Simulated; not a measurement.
# Timings for C2H5ClGe: r²SCAN and HSE06

C2H5ClGe (SMILES C=[C](Cl)[GeH3]) has 9 atoms, and is taken here as neutral and with spin multiplicity 3, which need not be its ground state. A run at the HSE06/def2-TZVP level (177 basis functions) finished in 4.5 s, on 4 threads of an Intel Xeon at 2.6 GHz.

Neighbour distances include: Ge–C 1.96 Å, C–Cl 1.73 Å, C–C 1.32 Å, Ge–H 1.49 Å. Single point, run with an electronic-structure code. Settings: def2-SVP (103 functions); unrestricted; no search from other starts. r²SCAN-D4 took 8.5 s on 2 threads of an Intel Xeon at 2.5 GHz (Skylake/Cascade Lake). Result: energy −2615.69179 hartree.

Another geometry was used too. Neighbour distances include: Ge–C 1.87 Å, C–Cl 1.67 Å, C–C 1.27 Å, Ge–H 1.47 Å. The geometry need not be a minimum. Single point with forces, computed with an electronic-structure code. Settings: def2-TZVP (177 functions); unrestricted. HSE06 took 4.5 s on 4 threads of an Intel Xeon at 2.6 GHz. Result: energy −2615.72637 hartree, dipole 0.51 D.

The HSE06/def2-TZVP run was launched with `dft run in.yaml --threads 4 --pin off --events-out ev --progress --plain --max-ram 10444MiB`.

Each time is the wall time of a single run on a shared host, where other jobs can slow it. The times of the program are those of a development build of December 2026. Unless noted, its times include a search for a lower state from other starts. Results belong to these settings; their convergence is not shown here.
